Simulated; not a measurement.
# C3H9ClTi: results and run times by method

C3H9ClTi (SMILES [CH3][Ti]([CH3])([CH3])[Cl]) has 14 atoms, and is taken here as neutral and with spin multiplicity 1. A run at the CCSD(T)/def2-SVP level (136 basis functions) took 28 s, on 4 threads of an Arm Neoverse V1. Every run below took under a minute.

Neighbour distances: Ti–Cl 2.21 Å, Ti–C 2.05 Å, C–H 1.09 to 1.10 Å. Single points, computed with an electronic-structure code. Each run used 4 threads of an Arm Neoverse V1.

| Method | Basis | Energy (hartree) | Correlation energy (hartree) | HOMO–LUMO gap (eV) | Dipole (D) | Wall time | Notes |
| --- | --- | --- | --- | --- | --- | --- | --- |
| BLYP-D4 | def2-TZVPP (325 functions) | −1429.50018 | – | 3.40 | – | 5.5 s |  |
| revPBE-D4 | def2-TZVPP (325 functions) | −1429.33652 | – | 3.43 | – | 4.6 s |  |
| B97M-V | def2-TZVPP (325 functions) | −1429.19694 | – | 4.11 | – | 21 s |  |
| r²SCAN-D4 | def2-TZVPP (325 functions) | −1429.39353 | – | 3.92 | 1.88 | 11 s | also forces |
| HSE06-D4 | def2-TZVPP (325 functions) | −1428.99064 | – | 5.26 | – | 8.5 s |  |
| PBE0-D4 | def2-TZVPP (325 functions) | −1429.01512 | – | 6.05 | – | 8.0 s |  |
| r²SCANh-D4 | def2-TZVPP (325 functions) | −1429.37097 | – | 4.91 | – | 14 s |  |
| PBE-QIDH | def2-TZVPP (325 functions) | −1428.78876 | – | – | – | 16 s | 13 frozen orbitals |
| MP2 | def2-TZVPP (325 functions) | −1428.01270 | −1.16972 | – | – | 11 s | 13 frozen orbitals |
| RPA@PBE | def2-TZVPP (325 functions) | −1428.67739 | −1.92961 | – | – | 15 s | 13 frozen orbitals |
| CCSD(T) | def2-SVP (136 functions) | −1427.41040 | −0.98241 | – | – | 28 s | 13 frozen orbitals |

On like hardware and at like settings, PBE-QIDH/def2-TZVPP took about 2.9 times as long as BLYP-D4/def2-TZVPP, MP2/def2-TZVPP about 1.9 times and RPA@PBE/def2-TZVPP about 2.7 times. No ratio to BLYP-D4/def2-TZVPP is drawn for r²SCAN-D4/def2-TZVPP or CCSD(T)/def2-SVP, since the runs differ in settings.

The CCSD(T)/def2-SVP run was launched with `dft run in.yaml --threads 4 --pin off --events-out ev --progress --plain --max-ram 11315MiB`.

Times are wall-clock times, each measured once on a shared host, where other jobs can slow it. The times of the program are those of a development build of December 2026. Unless noted, its times include a search for a lower state from other starts. Results belong to these settings; their convergence is not shown here.
